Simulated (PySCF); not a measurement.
# C7H10O5 at 2 levels of theory: results, times and hardware

C7H10O5 (SMILES COC(=O)CC(=O)CC(=O)OC) has 22 atoms, and is taken here as neutral and with spin multiplicity 1. A run at the B3LYP/def2-SVP level (218 basis functions) took 20 s in PySCF, on 1 thread of an Intel Xeon 6985P-C. Every run below took under a minute.

Neighbour distances: C–O 1.20 to 1.43 Å, C–C 1.52 to 1.53 Å, C–H 1.09 Å. Single point, computed with PySCF 2.14.0 (with in-house routines). Settings: def2-SVP (218 functions); density fitting. B3LYP took 20 s on 1 thread of an Intel Xeon 6985P-C. Result: energy −648.41168 hartree, HOMO–LUMO gap 6.10 eV, dipole 1.95 D.

The geometry is the same as above. NMR calculation, computed with PySCF 2.14.0 (with in-house routines). Settings: 6-31G* (188 functions); density fitting. KT3 took 55 s on 1 thread of an Intel Xeon 6985P-C. Result: mean C shielding 98.3 ppm, mean H shielding 28.93 ppm, HOMO–LUMO gap 4.09 eV.

Each time is the wall time of a single run on a shared host, where other jobs can slow it. Results belong to these settings; their convergence is not shown here.
